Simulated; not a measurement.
The cost of calculations on C22H13AgS

C22H13AgS has 37 atoms, and is taken here with a charge of +1 and with spin multiplicity 2. A run at the PBE0-D4/def2-TZVP level (837 basis functions) needed 11 s, on one NVIDIA H100 GPU and 2 threads of an AMD EPYC 7R13 (Zen 3). Every run below took under a minute.

Neighbour distances: Ag–S 2.35 Å, C–S 1.78 Å, C–C 1.23 to 1.42 Å, C–H 1.10 Å. Single points, run with an electronic-structure code. Settings: def2-TZVP (837 functions); unrestricted; no search from other starts; density fitting; core potential. Hardware for each run: one NVIDIA H100 GPU and 2 threads of an AMD EPYC 7R13 (Zen 3).

Method      Energy (hartree)  Wall time  Notes
PBE-D4      −1390.15498       8.5 s      started from an earlier run
PBE0-D4     −1390.20617       11 s
r²SCANh-D4  −1390.81998       12 s       started from an earlier run

No ratio to PBE-D4 is drawn for PBE0-D4 or r²SCANh-D4, because of different settings or a start from an earlier run.

The PBE0-D4 run was launched with:
    dft run in.yaml --threads 2 --pin off --events-out ev --progress --plain --max-ram 32768MiB --backend cuda --devices 0, --max-vram 18GiB

Each time is the wall time of a single run on a host shared with other jobs, which makes it rough. Other jobs may have used the GPU too. The program was a development build of December 2026, and later builds may differ in speed. Results belong to these settings; their convergence is not shown here.
